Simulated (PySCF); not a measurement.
# C4H6F3NO at 2 levels of theory: results, times and hardware

C4H6F3NO (SMILES [H]N=C(CF)COC(F)F) has 15 atoms, and is taken here as neutral and with spin multiplicity 1. An NMR calculation at the B97-2/pcSseg-1 level (183 basis functions) finished in 25 s in PySCF, on 1 thread of an AMD EPYC 7R43 (Zen 3). Every run below took under a minute.

Neighbour distances include: C–F 1.34 to 1.37 Å, C–O 1.35 to 1.42 Å, C–N 1.25 Å, C–C 1.51 Å. NMR calculations, computed with PySCF 2.14.0 (with in-house routines). Settings: density fitting. Each run used 1 thread of an AMD EPYC 7R43 (Zen 3).
- PBE (pcSseg-0, 93 functions; also field gradients and a triplet excitation): 18 s; mean C shielding 65.5 ppm, mean H shielding 26.36 ppm, HOMO–LUMO gap 4.30 eV
- B97-2 (pcSseg-1, 183 functions): 25 s; mean C shielding 70.4 ppm, mean H shielding 25.50 ppm, HOMO–LUMO gap 6.96 eV

No cost ratio is given, since the runs differ in settings.

Each time is the wall time of a single run on a shared host, where other jobs can slow it. Results belong to these settings; their convergence is not shown here.
